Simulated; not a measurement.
# C6H5FS: results and run times by method

C6H5FS (SMILES C=Cc1sccc1F) has 13 atoms, and is taken here as neutral and with spin multiplicity 1. A run at the CCSD(T)/def2-SVP level (141 basis functions) needed 28 s, on 4 threads of an Arm Neoverse V1.

Neighbour distances: C–S 1.73 to 1.74 Å, C–F 1.34 Å, C–C 1.35 to 1.44 Å, C–H 1.09 to 1.10 Å. Single points, computed with an electronic-structure code. Each one ran with 4 threads of an Arm Neoverse V1.

| Method | Basis | Energy (hartree) | Correlation energy (hartree) | Wall time | Notes |
| --- | --- | --- | --- | --- | --- |
| MP2 | def2-TZVPP (329 functions) | −728.54864 | −1.36931 | 9.3 s | 12 frozen orbitals |
| CCSD(T) | def2-SVP (141 functions) | −727.85011 | −1.19046 | 28 s | 12 frozen orbitals |

No cost ratio is given, since the runs differ in settings.

Another geometry was used too. Neighbour distances: C–S 1.72 to 1.74 Å, C–F 1.34 Å, C–C 1.33 to 1.44 Å, C–H 1.07 to 1.08 Å. Single point, computed with an electronic-structure code. Settings: def2-SVP (141 functions); no search from other starts. r²SCAN-D4 took 1.9 s on 4 threads of an Arm Neoverse V1. Result: energy −729.07022 hartree.

The CCSD(T)/def2-SVP run was launched with `dft run input.yaml --threads 4 --pin off --max-ram 7830MiB --events-out events.jsonl --progress --plain --runs-dir runs`.

Times are wall-clock times, each measured once on a shared host, where other jobs can slow it. The program was a development build of December 2026, and later builds may differ in speed. Unless noted, its times include a search for a lower state from other starts. Results belong to these settings; their convergence is not shown here.
